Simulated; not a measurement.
# Timings for GeSiHF3: r²SCAN, CCSD(T) and more

GeSiHF3 (SMILES F[Si](F)(F)[GeH]) has 6 atoms, and is taken here as neutral and with spin multiplicity 1. A run at the CCSD(T)/def2-SVP level (97 basis functions) needed 9.6 s, on 1 thread of an Intel Xeon 6975P-C (Granite Rapids). Every run below took under ten seconds.

Neighbour distances: Ge–Si 2.47 Å, Si–F 1.61 Å, Ge–H 1.61 Å. Single points, computed with an electronic-structure code. Each one ran with 1 thread of an Intel Xeon 6975P-C (Granite Rapids).

| Method | Basis | Energy (hartree) | Correlation energy (hartree) | HOMO–LUMO gap (eV) | Dipole (D) | Wall time | Notes |
| --- | --- | --- | --- | --- | --- | --- | --- |
| PBE0 | def2-TZVPD (226 functions) | −2666.27229 | – | 3.57 | 2.78 | 9.3 s | also forces |
| MP2 | def2-TZVPP (197 functions) | −2664.60642 | −1.08360 | – | – | 6.0 s | 17 frozen orbitals |
| CCSD(T) | def2-SVP (97 functions) | −2663.62993 | −0.88033 | – | – | 9.6 s | 17 frozen orbitals |

No ratio to PBE0/def2-TZVPD is drawn for MP2/def2-TZVPP or CCSD(T)/def2-SVP, since the runs differ in settings.

Another geometry was used too. Neighbour distances: Ge–Si 2.39 Å, Si–F 1.60 Å, Ge–H 1.60 Å. Single point, computed with an electronic-structure code. Settings: def2-SVP (97 functions); no search from other starts. r²SCAN-D4 took 1.5 s on 1 thread of an Intel Xeon 6975P-C (Granite Rapids). Result: energy −2666.01606 hartree, HOMO–LUMO gap 1.99 eV.

The CCSD(T)/def2-SVP run was launched with `dft run input.yaml --threads 1 --pin off --max-ram 2610MiB --events-out events.jsonl --progress --plain --runs-dir runs`.

Times are wall-clock times, each measured once on a host shared with other jobs, which makes it rough. The times of the program are those of a development build of December 2026. Unless noted, its times include a search for a lower state from other starts. Results belong to these settings; their convergence is not shown here.
